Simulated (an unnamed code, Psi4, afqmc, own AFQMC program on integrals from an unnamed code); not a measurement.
Timings for CHF: PBE, CCSDT(Q) and more

CHF has 3 atoms, and is taken here with a charge of +1 and with spin multiplicity 2. A run at the CCSDT(Q)/cc-pVTZ level (74 basis functions) needed 23 s in the unnamed code, on one NVIDIA H100 GPU and 2 threads of an AMD EPYC 7R13 (Zen 3).

Neighbour distances: C–F 1.32 Å, C–H 1.07 Å. Single points, computed with the unnamed code. Settings: STO-3G (11 functions); unrestricted. Each one ran with 1 thread of an Arm Neoverse V1.

Method    Energy (hartree)  Correlation energy (hartree)  Wall time  Notes
PBE       −136.04237        –                             0.78 s
revPBE    −136.16030        –                             0.72 s
r²SCAN    −136.13979        –                             2.0 s
HF        −135.61150        –                             0.06 s
B3LYP     −136.17264        –                             0.77 s
PBE0      −136.05600        –                             0.78 s
ωB97M-V   −136.18333        –                             9.6 s
B2PLYP    −136.02595        –                             0.82 s     2 frozen orbitals
MP2       −135.69387        −0.08238                      0.10 s     2 frozen orbitals
RPA@PBE   −135.77865        −0.19170                      0.88 s     2 frozen orbitals
CCSD(T)   −135.72241        −0.11092                      0.28 s     2 frozen orbitals
CCSDT     −135.72424        −0.11274                      0.80 s     2 frozen orbitals
CCSDT(Q)  −135.72428        −0.11278                      1.9 s      2 frozen orbitals
CCSDTQ    −135.72369        −0.11219                      37 s       2 frozen orbitals
full CI   −135.72343        –                             0.34 s     2 frozen orbitals

No ratio to PBE is drawn for the higher levels, because of different settings or searches for a lower state. CCSDTQ lies 1.28 millihartree below CCSD(T).

Another geometry was used too. Neighbour distances: C–F 1.29 Å, C–H 1.13 Å. The geometry need not be a minimum. Single point, computed with afqmc (an in-house AFQMC program). Settings: def2-TZVP (68 functions); unrestricted; 11 correlated electrons; integrals made beforehand. AFQMC/CISD (phaseless, with the CISD trial state; statistical error 0.19 millihartree) result: energy −137.84958 hartree.

Neighbour distances: C–F 1.32 Å, C–H 1.07 Å. Single points, run with Psi4 1.11.

Method   Basis                        Energy (hartree)  Correlation energy (hartree)  Notes
HF       aug-cc-pVTZ (115 functions)  −137.47036        –                             unrestricted; also forces
B3LYP    aug-cc-pVTZ (115 functions)  −138.08323        –                             unrestricted
MP2      aug-cc-pVTZ (115 functions)  −137.83401        −0.36365                      2 frozen orbitals; unrestricted
CISD     aug-cc-pVDZ (55 functions)   −137.72206        −0.29323                      2 frozen orbitals; restricted open-shell
CCSD(T)  aug-cc-pVTZ (115 functions)  −137.85966        −0.38930                      2 frozen orbitals; unrestricted

MP2/aug-cc-pVTZ gives 93 % of the correlation energy of CCSD(T)/aug-cc-pVTZ.

Another geometry was used too. Neighbour distances: C–F 1.30 Å, C–H 1.13 Å. Single points, run with the unnamed code. Settings: cc-pVTZ (74 functions).

Method    Energy (hartree)  Correlation energy (hartree)  Wall time  Hardware                                            Notes
PBE       −137.93466        –                             0.60 s     1 thread, AMD EPYC 7R13 (Zen 3)                     unrestricted
BCCD(T)   −137.84550        −0.38961                      12 s       1 × NVIDIA H100 + 2 threads, AMD EPYC 7R13 (Zen 3)  2 frozen orbitals; restricted open-shell
CCSDT(Q)  −137.84691        −0.38800                      23 s       1 × NVIDIA H100 + 2 threads, AMD EPYC 7R13 (Zen 3)  2 frozen orbitals; unrestricted

No ratio to PBE is drawn for BCCD(T) or CCSDT(Q), since the runs differ in hardware or settings.

The CCSDT(Q)/cc-pVTZ run was launched with:
    dft run in.yaml --threads 2 --pin off --events-out ev --progress --plain --max-ram 24576MiB --backend cuda --devices 0, --max-vram 18GiB

Times are wall-clock times, each measured once on a shared host, where other jobs can slow it. Other jobs may have used the GPU too. The unnamed code was a development build of December 2026, and later builds may differ in speed. Unless noted, its times include a search for a lower state from other starts. Results belong to these settings; their convergence is not shown here.
